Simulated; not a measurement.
# Timings for CH4FSiSn: HF and r²SCAN

CH4FSiSn (SMILES C[Si]=[SnH][F]) has 8 atoms, and is taken here as neutral and with spin multiplicity 2. A run at the r²SCAN-D4/def2-SVP level (92 basis functions) finished in 1.8 s, on 2 threads of an Intel Xeon 6975P-C (Granite Rapids). Every run below took under ten seconds.

Neighbour distances include: Sn–Si 2.65 Å, Sn–F 2.07 Å, Si–C 1.95 Å, Sn–H 2.07 Å. Single points, run with an electronic-structure code. Settings: unrestricted. Hardware for each run: 2 threads of an Intel Xeon 6975P-C (Granite Rapids).

| Method | Basis | Energy (hartree) | Wall time | Notes |
| --- | --- | --- | --- | --- |
| r²SCAN-D4 | def2-SVP (92 functions) | −643.86561 | 1.8 s | no search from other starts; core potential |
| HF | STO-3G (50 functions) | −6386.52215 | 3.3 s |  |

No ratio is drawn from the two times, since the runs differ in settings.

The r²SCAN-D4/def2-SVP run was launched with `dft run input.yaml --threads 2 --pin off --max-ram 4350MiB --events-out events.jsonl --progress --plain --runs-dir runs`.

Each time is the wall time of a single run on a shared host, where other jobs can slow it. The program was a development build of December 2026, and later builds may differ in speed. Unless noted, its times include a search for a lower state from other starts. Results belong to these settings; their convergence is not shown here.
